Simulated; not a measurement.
# MnNH at 8 levels of theory: results, times and hardware

MnNH has 3 atoms, and is taken here with a charge of +1 and with spin multiplicity 3, which need not be its ground state. A run at the RPA@PBE/def2-TZVPP level (109 basis functions) took 80 s, on one NVIDIA H100 GPU and 2 threads of an AMD EPYC 7R13 (Zen 3). Every run below took under five minutes.

Neighbour distances: Mn–N 1.62 Å, N–H 1.02 Å. Single points, run with an electronic-structure code. Settings: def2-TZVPP (109 functions); unrestricted.

| Method | Energy (hartree) | Correlation energy (hartree) | Wall time | Hardware | Notes |
| --- | --- | --- | --- | --- | --- |
| PBE | −1205.71720 | – | 36 s | 1 × NVIDIA H100 + 2 threads, AMD EPYC 7R13 (Zen 3) |  |
| r²SCAN | −1205.95111 | – | 43 s | 1 × NVIDIA H100 + 2 threads, AMD EPYC 7R13 (Zen 3) |  |
| HF | −1204.51007 | – | 64 s | 1 thread, AMD EPYC 7R13 (Zen 3) |  |
| B3LYP | −1206.02146 | – | 51 s | 1 × NVIDIA H100 + 2 threads, AMD EPYC 7R13 (Zen 3) |  |
| PBE0 | −1205.70871 | – | 76 s | 1 × NVIDIA H100 + 2 threads, AMD EPYC 7R13 (Zen 3) |  |
| ωB97M-V | −1205.89655 | – | 2.2 min | 1 × NVIDIA H100 + 2 threads, AMD EPYC 7R13 (Zen 3) |  |
| B2PLYP | −1205.66692 | – | 2.2 min | 1 × NVIDIA H100 + 2 threads, AMD EPYC 7R13 (Zen 3) | 10 frozen orbitals |
| RPA@PBE | −1205.04655 | −0.73490 | 80 s | 1 × NVIDIA H100 + 2 threads, AMD EPYC 7R13 (Zen 3) | 10 frozen orbitals |

No ratio to PBE is drawn for the higher levels, because of searches for a lower state. ⟨S²⟩ of the unrestricted determinant reaches 4.57, against 2.00 for a pure spin state.

The RPA@PBE run was launched with `dft run in.yaml --threads 2 --pin off --events-out ev --progress --plain --max-ram 24576MiB --backend cuda --devices 0, --max-vram 18GiB`.

Each time is the wall time of a single run on a host shared with other jobs, which makes it rough. Other jobs may have used the GPU too. The program was a development build of December 2026, and later builds may differ in speed. Unless noted, its times include a search for a lower state from other starts. Results belong to these settings; their convergence is not shown here.
